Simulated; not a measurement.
# What LDA and CCSD(T) cost for C3H8OSi

C3H8OSi has 13 atoms, and is taken here as neutral and with spin multiplicity 1. A run at the CCSD(T)/def2-TZVPP level (278 basis functions) took 4.3 min, on 4 threads of an Arm Neoverse V1. Every run below took under five minutes.

Neighbour distances include: Si–O 1.67 Å, Si–C 1.88 to 2.27 Å, C–O 1.45 Å, C–C 1.52 to 1.55 Å. Single points, computed with an electronic-structure code. Each run used 4 threads of an Arm Neoverse V1.

| Method | Basis | Energy (hartree) | Correlation energy (hartree) | HOMO–LUMO gap (eV) | Dipole (D) | Wall time | Notes |
| --- | --- | --- | --- | --- | --- | --- | --- |
| LDA | def2-TZVPP (278 functions) | −481.11745 | – | 5.15 | – | 1.6 s |  |
| revPBE-D4 | def2-TZVPP (278 functions) | −483.85027 | – | 5.38 | – | 2.7 s |  |
| B97M-V | def2-TZVPP (278 functions) | −483.85113 | – | 5.97 | – | 13 s |  |
| r²SCAN-D4 | def2-TZVPP (278 functions) | −483.80744 | – | 6.01 | 1.87 | 6.5 s | also forces |
| BHLYP-D4 | def2-TZVPP (278 functions) | −483.84277 | – | 9.83 | – | 3.9 s |  |
| HSE06-D4 | def2-TZVPP (278 functions) | −483.58496 | – | 6.89 | – | 3.9 s |  |
| PBE0-D4 | def2-TZVPP (278 functions) | −483.60303 | – | 7.67 | – | 3.6 s |  |
| B2PLYP | def2-TZVPP (278 functions) | −483.66019 | – | – | – | 7.0 s | 9 frozen orbitals |
| MP2 | def2-QZVPP (538 functions) | −483.10378 | −0.93147 | – | – | 33 s | 9 frozen orbitals |
| RPA@PBE | def2-TZVPP (278 functions) | −483.54802 | −1.45220 | – | – | 7.5 s | 9 frozen orbitals |
| CCSD(T) | def2-TZVPP (278 functions) | −483.10728 | −0.95333 | – | – | 4.3 min | 9 frozen orbitals |

At the same numerical settings on the same kind of machine, B2PLYP/def2-TZVPP took about 4.2 times as long as LDA/def2-TZVPP, RPA@PBE/def2-TZVPP about 4.6 times and CCSD(T)/def2-TZVPP about 160 times. No ratio to LDA/def2-TZVPP is drawn for r²SCAN-D4/def2-TZVPP or MP2/def2-QZVPP, since the runs differ in settings.

The CCSD(T)/def2-TZVPP run was launched with `dft run in.yaml --threads 4 --pin off --events-out ev --progress --plain --max-ram 10444MiB`.

Times are wall-clock times, each measured once on a shared host, where other jobs can slow it. The program was a development build of December 2026, and later builds may differ in speed. Unless noted, its times include a search for a lower state from other starts. The results hold for the settings shown, and need not be converged.
